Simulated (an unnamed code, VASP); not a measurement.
# Timings for Mn: PBE, r²SCAN50 and more

The system is a crystal of composition Mn. A run at the r²SCAN50 level (2 atoms, 6×6×4 k mesh) needed 4.5 min in the unnamed code, on one NVIDIA H100 GPU and 2 threads of an AMD EPYC 7R13 (Zen 3).

Cell: 2 atoms, space group P6_3/mmc, edges of 2.484, 2.484 and 4.026 Å, angles of 90°, 90° and 120°, 10.75 Å³ per atom. Single points with forces and stress, computed with the unnamed code.
- PBE (plane waves to 420 eV with PAW; 21×21×10 mesh; no spin polarisation; also populations): 7.2 s on 1 thread of an Arm Neoverse V2; no gap, pressure −1.3 GPa
- r²SCAN (plane waves to 500 eV with PAW; 12×12×7 mesh; spin-polarised; also bands on a path): 1.8 min on 2 threads of an Intel Xeon at 2.5 GHz (Skylake/Cascade Lake); no gap, pressure 9.5 GPa, net moment 0.00 μB
- r²SCAN50 (plane waves to 500 eV with PAW; 6×6×4 mesh; spin-polarised; also fields on a grid): 4.5 min on one NVIDIA H100 GPU and 2 threads of an AMD EPYC 7R13 (Zen 3); no gap, pressure 63.8 GPa, net moment 4.15 μB

No ratio to PBE is drawn for r²SCAN or r²SCAN50, since the runs differ in hardware and settings.

The starting cell is the same as above. Relaxations of cell and atoms, computed with VASP 6.6.1. Settings: plane waves to 600 eV with PAW (Mn_pv). Hardware for each run: 1 MPI rank on an Intel Xeon 6975P-C (Granite Rapids).
- PBE-D3(BJ) (21×21×10 mesh; no spin polarisation): relaxed volume 10.48 Å³/atom, no gap
- r²SCAN (9×9×4 mesh; spin-polarised; also populations): relaxed volume 10.43 Å³/atom, no gap

r²SCAN includes a first step with PBE.

Each step of the r²SCAN (VASP) run was launched with `mpirun -np 1 vasp_std > vasp.out`.

Times are wall-clock times, each measured once on a shared host, where other jobs can slow it. Other jobs may have used the GPU too. The unnamed code was a development build of December 2026, and later builds may differ in speed. With spin, its times can include a search for a lower state. The 6×6×4 mesh is coarse, and a denser one would cost more. Some runs may not have reached the lowest state. Results belong to these settings; their convergence is not shown here.
